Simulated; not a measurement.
# C2H8NO2Y: results and run times by method

C2H8NO2Y has 14 atoms, and is taken here as neutral and with spin multiplicity 1. A run at the CCSD(T)/def2-TZVPP level (323 basis functions) finished in 9.0 s, on one NVIDIA H100 GPU and 2 threads of an AMD EPYC 7R13 (Zen 3).

Neighbour distances include: Y–O 2.03 Å, Y–N 2.15 Å, Y–C 3.20 Å, C–N 1.44 Å. Single points, run with an electronic-structure code. Settings: core potential. Each run used one NVIDIA H100 GPU and 2 threads of an AMD EPYC 7R13 (Zen 3).

| Method | Basis | Energy (hartree) | Correlation energy (hartree) | HOMO–LUMO gap (eV) | Dipole (D) | Wall time | Notes |
| --- | --- | --- | --- | --- | --- | --- | --- |
| LDA | def2-TZVPP (323 functions) | −322.42981 | – | 2.36 | – | 2.2 s |  |
| BLYP-D4 | def2-TZVPP (323 functions) | −324.72913 | – | 2.28 | – | 2.6 s |  |
| B97M-V | def2-TZVPP (323 functions) | −324.78240 | – | 2.78 | – | 3.1 s |  |
| r²SCAN-D4 | def2-TZVPP (323 functions) | −324.69062 | – | 3.03 | 1.10 | 3.9 s | also forces |
| HSE06-D4 | def2-TZVPP (323 functions) | −324.48129 | – | 3.57 | – | 2.8 s |  |
| PBE0-D4 | def2-TZVPP (323 functions) | −324.49792 | – | 4.33 | – | 1.8 s |  |
| ωB97X-V | def2-TZVPP (323 functions) | −324.71279 | – | 8.29 | – | 3.0 s |  |
| B2PLYP | def2-TZVPP (323 functions) | −324.53501 | – | – | – | 2.8 s | 5 frozen orbitals |
| MP2 | def2-QZVPP (606 functions) | −324.19633 | −1.44951 | – | – | 4.7 s | 5 frozen orbitals |
| RPA@PBE | def2-TZVPP (323 functions) | −324.72037 | −2.06692 | – | – | 3.4 s | 5 frozen orbitals |
| CCSD(T) | def2-TZVPP (323 functions) | −324.13281 | −1.40359 | – | – | 9.0 s | 5 frozen orbitals |

No ratio to LDA/def2-TZVPP is drawn for the higher levels, because of different settings or a GPU on a shared host.

The CCSD(T)/def2-TZVPP run was launched with `dft run in.yaml --threads 2 --pin off --events-out ev --progress --plain --max-ram 20480MiB --backend cuda --devices 0, --max-vram 18GiB`.

Each time is the wall time of a single run on a shared host, where other jobs can slow it. Other jobs may have used the GPU too. The program was a development build of December 2026, and later builds may differ in speed. Unless noted, its times include a search for a lower state from other starts. Results belong to these settings; their convergence is not shown here.
